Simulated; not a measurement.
# What BLYP and MP2 cost for SiN2H5SCl

SiN2H5SCl (SMILES NS.N[Si]Cl) has 10 atoms, and is taken here as neutral and with spin multiplicity 1. A run at the MP2/def2-SVPD level (158 basis functions) finished in 6.6 s, on 1 thread of an Intel Xeon at 2.7 GHz. Every run below took under ten seconds.

Neighbour distances include: Si–Cl 2.10 Å, N–S 1.72 Å, Si–N 1.70 Å, S–H 1.34 Å. No bond of normal length joins NH3S and SiNH2Cl, which come within 2.27 Å. Single points, run with an electronic-structure code. Settings: def2-SVPD (158 functions). Hardware for each run: 1 thread of an Intel Xeon at 2.7 GHz.

| Method | Energy (hartree) | Correlation energy (hartree) | Wall time | Notes |
| --- | --- | --- | --- | --- |
| BLYP-D3(BJ) | −1259.97679 | – | 4.8 s |  |
| r²SCAN-D3(BJ)-ATM | −1259.85773 | – | 7.2 s |  |
| HF | −1257.37354 | – | 2.6 s |  |
| B3LYP-D4 | −1260.07178 | – | 5.7 s |  |
| CAM-B3LYP | −1259.98247 | – | 6.6 s |  |
| MP2 | −1258.12339 | −0.74981 | 6.6 s | 17 frozen orbitals |

On like hardware and at like settings, r²SCAN-D3(BJ)-ATM took about 1.5 times as long as BLYP-D3(BJ), and B3LYP-D4 about 1.2 times. No ratio to BLYP-D3(BJ) is drawn for MP2, since the runs differ in settings.

The MP2 run was launched with `dft run in.yaml --threads 1 --pin off --max-ram 2610MiB --events-out events.jsonl --progress --plain --runs-dir runs`.

Times are wall-clock times, each measured once on a host shared with other jobs, which makes it rough. The program was a development build of December 2026, and later builds may differ in speed. Unless noted, its times include a search for a lower state from other starts. The results hold for the settings shown, and need not be converged.
